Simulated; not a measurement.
# The cost of calculations on C2H6OSi

C2H6OSi (SMILES C=C(O)[SiH3]) has 10 atoms, and is taken here as neutral and with spin multiplicity 1. A run at the CCSD(T)/def2-TZVPP level (219 basis functions) took 84 s, on 2 threads of an Arm Neoverse V2.

Neighbour distances include: Si–C 1.87 Å, C–O 1.37 Å, C–C 1.33 Å, Si–H 1.48 to 1.49 Å. Single points, run with an electronic-structure code. Each run used 2 threads of an Arm Neoverse V2.

| Method | Basis | Energy (hartree) | Correlation energy (hartree) | HOMO–LUMO gap (eV) | Dipole (D) | Wall time | Notes |
| --- | --- | --- | --- | --- | --- | --- | --- |
| LDA | def2-TZVPP (219 functions) | −442.11907 | – | 4.73 | – | 1.2 s |  |
| revPBE-D4 | def2-TZVPP (219 functions) | −444.48855 | – | 4.78 | – | 1.9 s |  |
| B97M-V | def2-TZVPP (219 functions) | −444.47800 | – | 5.22 | – | 9.0 s |  |
| r²SCAN-D4 | def2-TZVPP (219 functions) | −444.46202 | – | 5.18 | 1.15 | 4.7 s | also forces |
| HSE06-D4 | def2-TZVPP (219 functions) | −444.26197 | – | 6.13 | – | 3.1 s |  |
| PBE0-D4 | def2-TZVPP (219 functions) | −444.27725 | – | 6.92 | – | 2.8 s |  |
| ωB97X-V | def2-TZVPP (219 functions) | −444.47885 | – | 11.28 | – | 8.5 s |  |
| B2PLYP | def2-TZVPP (219 functions) | −444.33002 | – | – | – | 5.5 s | 8 frozen orbitals |
| MP2 | aug-pcseg-2 (326 functions) | −443.74522 | −0.68990 | – | – | 30 s | 8 frozen orbitals; also forces |
| RPA@PBE | def2-TZVPP (219 functions) | −444.17401 | −1.16100 | – | – | 5.5 s | 8 frozen orbitals |
| CCSD(T) | def2-TZVPP (219 functions) | −443.82379 | −0.76002 | – | – | 84 s | 8 frozen orbitals |

With matching settings and hardware, B2PLYP/def2-TZVPP took about 4.4 times as long as LDA/def2-TZVPP, RPA@PBE/def2-TZVPP about 4.4 times and CCSD(T)/def2-TZVPP about 67 times. No ratio to LDA/def2-TZVPP is drawn for r²SCAN-D4/def2-TZVPP or MP2/aug-pcseg-2, since the runs differ in settings.

The CCSD(T)/def2-TZVPP run was launched with `dft run in.yaml --threads 2 --pin off --events-out ev --progress --plain --max-ram 4352MiB`.

Times are wall-clock times, each measured once on a host shared with other jobs, which makes it rough. The times of the program are those of a development build of December 2026. Unless noted, its times include a search for a lower state from other starts. Results belong to these settings; their convergence is not shown here.
